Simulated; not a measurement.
C3H7BN2Si: results and run times by method

C3H7BN2Si (SMILES Bc1c[nH]nc1[SiH3]) has 14 atoms, and is taken here as neutral and with spin multiplicity 1. A run at the r²SCAN-D4/def2-SVP level (137 basis functions) took 3.9 s, on 2 threads of an AMD EPYC 7R43 (Zen 3). Every run below took under ten seconds.

Neighbour distances include: Si–C 1.88 Å, N–N 1.34 Å, C–N 1.32 to 1.34 Å, C–C 1.39 to 1.43 Å. Single points, computed with an electronic-structure code. Each run used 2 threads of an AMD EPYC 7R43 (Zen 3).

Method     Basis                     Energy (hartree)  HOMO–LUMO gap (eV)  Wall time  Notes
r²SCAN-D4  def2-SVP (137 functions)  −541.88708        4.62                3.9 s      no search from other starts
HF         STO-3G (46 functions)     −533.72154        –                   0.51 s

No cost ratio is given, since the runs differ in settings.

The r²SCAN-D4/def2-SVP run was launched with:
    dft run input.yaml --threads 2 --pin off --max-ram 5220MiB --events-out events.jsonl --progress --plain --runs-dir runs

Times are wall-clock times, each measured once on a shared host, where other jobs can slow it. The times of the program are those of a development build of December 2026. Unless noted, its times include a search for a lower state from other starts. The results hold for the settings shown, and need not be converged.
